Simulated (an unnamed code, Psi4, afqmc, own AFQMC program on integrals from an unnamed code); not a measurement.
# How long does CCSD(T) take for AlO?

AlO has 2 atoms, and is taken here as neutral and with spin multiplicity 2. A run at the CCSD(T)/cc-pVTZ level (64 basis functions) took 20 s in the unnamed code, on 1 thread of an Intel Xeon Platinum 8259CL (Cascade Lake).

Neighbour distances: Al–O 1.62 Å. The geometry need not be a minimum. Single points, computed with the unnamed code.

| Method | Basis | Energy (hartree) | Correlation energy (hartree) | Wall time | Hardware | Notes |
| --- | --- | --- | --- | --- | --- | --- |
| BLYP | 6-31G (22 functions) | −317.56757 | – | 1.0 s | 1 thread, Arm Neoverse V1 | unrestricted |
| PBE | 6-31G (22 functions) | −317.35178 | – | 1.0 s | 1 thread, Arm Neoverse V1 | unrestricted |
| r²SCAN | 6-31G (22 functions) | −317.49537 | – | 2.4 s | 1 thread, Arm Neoverse V1 | unrestricted |
| HF | 6-31G (22 functions) | −316.69021 | – | 0.45 s | 1 thread, Arm Neoverse V1 | unrestricted |
| B3LYP | 6-31G (22 functions) | −317.57718 | – | 0.99 s | 1 thread, Arm Neoverse V1 | unrestricted |
| PBE0 | 6-31G (22 functions) | −317.35774 | – | 0.72 s | 1 thread, Arm Neoverse V1 | unrestricted |
| ωB97M-V | 6-31G (22 functions) | −317.51880 | – | 3.9 s | 1 thread, Arm Neoverse V1 | unrestricted |
| B2PLYP | 6-31G (22 functions) | −317.35529 | – | 1.9 s | 1 thread, Arm Neoverse V1 | 6 frozen orbitals; unrestricted |
| MP2 | 6-31G (22 functions) | −316.80338 | −0.11318 | 0.72 s | 1 thread, Arm Neoverse V1 | 6 frozen orbitals; unrestricted |
| RPA@PBE | 6-31G (22 functions) | −316.91848 | −0.27580 | 1.9 s | 1 thread, Arm Neoverse V1 | 6 frozen orbitals; unrestricted |
| MRCISD+Q(3,3) | 6-31G (22 functions) | −316.82912 | – | 1.2 s | 1 thread, Arm Neoverse V1 | frozen core; restricted open-shell |
| CCSD(T) | cc-pVDZ (32 functions) | −316.98467 | −0.26712 | 2.6 s | 1 thread, AMD EPYC 7R13 (Zen 3) | 6 frozen orbitals; restricted open-shell; also forces |
| CCSD(T) | cc-pVTZ (64 functions) | −317.08525 | −0.32541 | 20 s | 1 thread, Intel Xeon Platinum 8259CL (Cascade Lake) | 6 frozen orbitals; restricted open-shell; also forces |
| CCSDT(Q) | cc-pVDZ (32 functions) | −316.98597 | −0.26841 | 11 s | 1 thread, Arm Neoverse V1 | 6 frozen orbitals; restricted open-shell |
| CCSDTQ | cc-pVDZ (32 functions) | −316.98687 | −0.26932 | 14 s | 1 × NVIDIA H100 + 5 threads, AMD EPYC 7R13 (Zen 3) | 6 frozen orbitals; restricted open-shell |
| full CI | 6-31G (22 functions) | −316.85873 | – | 62 s | 1 thread, Arm Neoverse V1 | 6 frozen orbitals; restricted open-shell |

No ratio to PBE/6-31G is drawn for the higher levels, because of different hardware or settings or searches for a lower state. ⟨S²⟩ of the unrestricted determinant reaches 0.90, against 0.75 for a pure spin state. CCSDTQ/cc-pVDZ lies 2.20 millihartree below CCSD(T)/cc-pVDZ. The T1 diagnostic reaches 0.064, so coupled cluster is less dependable here than usual.

Neighbour distances at the start: Al–O 1.62 Å. Geometry optimisations, computed with the unnamed code. Settings: def2-TZVPP (73 functions); unrestricted.

| Method | Energy (hartree) | Correlation energy (hartree) | Dipole (D) | Wall time | Hardware | Notes |
| --- | --- | --- | --- | --- | --- | --- |
| PBE-D4 | −317.44757 | – | 4.00 | 3.5 s | 2 threads, Intel Xeon 6975P-C (Granite Rapids) |  |
| r²SCAN-D4 | −317.58935 | – | 4.21 | 5.8 s | 2 threads, Intel Xeon 6975P-C (Granite Rapids) |  |
| B3LYP-D4 | −317.67654 | – | 4.13 | 2.9 s | 2 threads, Intel Xeon 6975P-C (Granite Rapids) |  |
| B2PLYP | −317.49218 | – | – | 9.6 s | 2 threads, Intel Xeon 6975P-C (Granite Rapids) | 6 frozen orbitals |
| MP2 | −317.03421 | −0.23757 | – | 82 s | 1 thread, Intel Xeon at 2.5 GHz (Skylake/Cascade Lake) | 6 frozen orbitals |

No ratio to PBE-D4 is drawn for the higher levels, because of different hardware or settings or possibly different numbers of steps.

Another geometry was used too. No bond of normal length joins Al and O, which come within 3.06 Å. The geometry need not be a minimum. Single point, run with afqmc (an in-house AFQMC program). Settings: 6-31G (22 functions); restricted open-shell; 9 correlated electrons; integrals made beforehand. AFQMC/HF (phaseless, with the HF trial state; statistical error 1.76 millihartree) result: energy −316.75605 hartree.

Neighbour distances: Al–O 1.62 Å. Single points, run with Psi4 1.11. Settings: def2-TZVPPD (88 functions); unrestricted. Hardware for each run: 1 thread of an Intel Xeon at 2.5 GHz (Skylake/Cascade Lake).

| Method | Energy (hartree) | Correlation energy (hartree) | Dipole (D) | Notes |
| --- | --- | --- | --- | --- |
| PBE | −317.44789 | – | 4.16 | also forces |
| r²SCAN | −317.59013 | – | 4.35 | also forces |
| PBE0 | −317.45419 | – | 4.37 | also forces |
| B2PLYP | −317.49385 | – | – | 6 frozen orbitals; density fitting for correlation |
| MP2 | −317.04229 | −0.26387 | – | 6 frozen orbitals |
| MP3 | −317.05018 | −0.27177 | – | 6 frozen orbitals |

The CCSD(T)/cc-pVTZ run was launched with `dft run in.yaml --threads 1 --pin off --events-out ev --progress --plain --max-ram 2393MiB`.

Times are wall-clock times, each measured once on a host shared with other jobs, which makes it rough. Other jobs may have used the GPU too. The unnamed code was a development build of December 2026, and later builds may differ in speed. Unless noted, its times include a search for a lower state from other starts. The results hold for the settings shown, and need not be converged.
